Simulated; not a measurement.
# What PBE and HSE06 cost for GeSi63

The system is a supercell of composition GeSi63. A run at the HSE06 level (64 atoms, 1×1×1 k mesh) took 23 s, on one NVIDIA H100 GPU and 2 threads of an AMD EPYC 7R13 (Zen 3). Every run below took under a minute.

Cell: 64 atoms, edges of 10.866 Å, angles of 90°, 20.04 Å³ per atom. Single points with forces, populations and analysis of states, run with an electronic-structure code. Settings: plane waves to 420 eV with PAW; no spin polarisation. Each run used one NVIDIA H100 GPU and 2 threads of an AMD EPYC 7R13 (Zen 3).

| Method | k mesh | Gap (eV) | Largest force (eV/Å) | Wall time | Notes |
| --- | --- | --- | --- | --- | --- |
| PBE | 1×1×1 shifted | 1.16 | 0.082 | 3.0 s | symmetry off |
| HSE06 | 1×1×1 | 1.25 | 0.059 | 23 s |  |

No ratio is drawn from the two times, since the runs differ in settings.

The HSE06 run was launched with `dft run in.yaml --threads 2 --pin off --max-ram 19000MiB --runs-dir r --events-out ev --progress --plain --backend cuda --devices 0, --max-vram 18GiB`.

Each time is the wall time of a single run on a shared host, where other jobs can slow it. Other jobs may have used the GPU too. The program was a development build of December 2026, and later builds may differ in speed. Gaps lie between the cell's highest filled and lowest empty level on the k mesh. The results hold for the settings shown, and need not be converged.
